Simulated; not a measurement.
# C3H10SeSi2: results and run times by method

C3H10SeSi2 (SMILES C=C(C)[SiH2][Se][SiH3]) has 16 atoms, and is taken here as neutral and with spin multiplicity 1. A run at the CCSD(T)/def2-SVP level (160 basis functions) took 50 s, on 4 threads of an Arm Neoverse V1. Every run below took under a minute.

Neighbour distances include: Si–Se 2.30 to 2.31 Å, Si–C 1.88 Å, C–C 1.34 to 1.51 Å, Si–H 1.49 Å. Single points, computed with an electronic-structure code. Hardware for each run: 4 threads of an Arm Neoverse V1.

| Method | Basis | Energy (hartree) | Correlation energy (hartree) | Wall time | Notes |
| --- | --- | --- | --- | --- | --- |
| MP2 | def2-TZVPP (365 functions) | −3098.26378 | −1.02722 | 16 s | 22 frozen orbitals |
| CCSD(T) | def2-SVP (160 functions) | −3097.55678 | −0.95280 | 50 s | 22 frozen orbitals |

No ratio is drawn from the two times, since the runs differ in settings.

Another geometry was used too. Neighbour distances include: Si–Se 2.28 to 2.30 Å, Si–C 1.89 Å, C–C 1.33 to 1.50 Å, Si–H 1.45 to 1.46 Å. Single point, run with an electronic-structure code. Settings: def2-SVP (160 functions); no search from other starts. r²SCAN-D4 took 2.9 s on 4 threads of an Arm Neoverse V1. Result: energy −3100.20056 hartree.

The CCSD(T)/def2-SVP run was launched with `dft run input.yaml --threads 4 --pin off --max-ram 7830MiB --events-out events.jsonl --progress --plain --runs-dir runs`.

Times are wall-clock times, each measured once on a host shared with other jobs, which makes it rough. The program was a development build of December 2026, and later builds may differ in speed. Unless noted, its times include a search for a lower state from other starts. Results belong to these settings; their convergence is not shown here.
